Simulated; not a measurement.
SnSiH3SF at 11 levels of theory: results, times and hardware

SnSiH3SF (SMILES F[SiH]1[S][SnH2]1) has 7 atoms, and is taken here as neutral and with spin multiplicity 1. A run at the CCSD(T)/def2-TZVPP level (207 basis functions) finished in 68 s, on 2 threads of an Intel Xeon 6975P-C (Granite Rapids). Every run below took under five minutes.

Neighbour distances include: Sn–S 2.54 Å, Sn–Si 2.48 Å, Si–S 2.08 Å, Si–F 1.59 Å. Single points, run with an electronic-structure code. Settings: core potential. Hardware for each run: 2 threads of an Intel Xeon 6975P-C (Granite Rapids).

Method     Basis                       Energy (hartree)  Correlation energy (hartree)  HOMO–LUMO gap (eV)  Dipole (D)  Wall time  Notes
LDA        def2-TZVPP (207 functions)  −1000.27621       –                             3.83                –           2.0 s
revPBE-D4  def2-TZVPP (207 functions)  −1003.67959       –                             3.91                –           2.6 s
B97M-V     def2-TZVPP (207 functions)  −1003.58121       –                             4.21                –           9.5 s
r²SCAN-D4  def2-TZVPP (207 functions)  −1003.77677       –                             4.29                2.22        5.5 s      also forces
HSE06-D4   def2-TZVPP (207 functions)  −1003.42170       –                             4.81                –           4.5 s
PBE0-D4    def2-TZVPP (207 functions)  −1003.44152       –                             5.55                –           3.9 s
ωB97X-V    def2-TZVPP (207 functions)  −1003.62299       –                             9.46                –           10 s
B2PLYP     def2-TZVPP (207 functions)  −1003.27352       –                             –                   –           6.5 s      15 frozen orbitals
MP2        def2-QZVPP (369 functions)  −1002.30451       −1.12834                      –                   –           22 s       15 frozen orbitals
RPA@PBE    def2-TZVPP (207 functions)  −1002.42594       −1.34284                      –                   –           8.0 s      15 frozen orbitals
CCSD(T)    def2-TZVPP (207 functions)  −1002.07169       −0.92235                      –                   –           68 s       15 frozen orbitals

With matching settings and hardware, B2PLYP/def2-TZVPP took about 3.2 times as long as LDA/def2-TZVPP, RPA@PBE/def2-TZVPP about 4.0 times and CCSD(T)/def2-TZVPP about 34 times. No ratio to LDA/def2-TZVPP is drawn for r²SCAN-D4/def2-TZVPP or MP2/def2-QZVPP, since the runs differ in settings.

The CCSD(T)/def2-TZVPP run was launched with:
    dft run in.yaml --threads 2 --pin off --events-out ev --progress --plain --max-ram 4352MiB

Times are wall-clock times, each measured once on a shared host, where other jobs can slow it. The program was a development build of December 2026, and later builds may differ in speed. Unless noted, its times include a search for a lower state from other starts. The results hold for the settings shown, and need not be converged.
